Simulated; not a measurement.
# The cost of calculations on C4H5ClSSi

C4H5ClSSi (SMILES SC1=CC(Cl)=C[SiH2]1) has 12 atoms, and is taken here as neutral and with spin multiplicity 1. A run at the r²SCAN-D4/def2-SVP level (135 basis functions) finished in 2.3 s, on 2 threads of an Intel Xeon Platinum 8488C (Sapphire Rapids). Every run below took under ten seconds.

Neighbour distances include: C–Cl 1.72 Å, C–S 1.75 Å, Si–C 1.87 to 1.91 Å, C–C 1.34 to 1.45 Å. Single points, computed with an electronic-structure code. Each run used 2 threads of an Intel Xeon Platinum 8488C (Sapphire Rapids).
- r²SCAN-D4 (def2-SVP, 135 functions; no search from other starts): 2.3 s; energy −1302.63742 hartree, HOMO–LUMO gap 2.90 eV
- HF (STO-3G, 52 functions): 0.34 s; energy −1285.84779 hartree

No ratio is drawn from the two times, since the runs differ in settings.

The r²SCAN-D4/def2-SVP run was launched with `dft run input.yaml --threads 2 --pin off --max-ram 5220MiB --events-out events.jsonl --progress --plain --runs-dir runs`.

Times are wall-clock times, each measured once on a shared host, where other jobs can slow it. The times of the program are those of a development build of December 2026. Unless noted, its times include a search for a lower state from other starts. The results hold for the settings shown, and need not be converged.
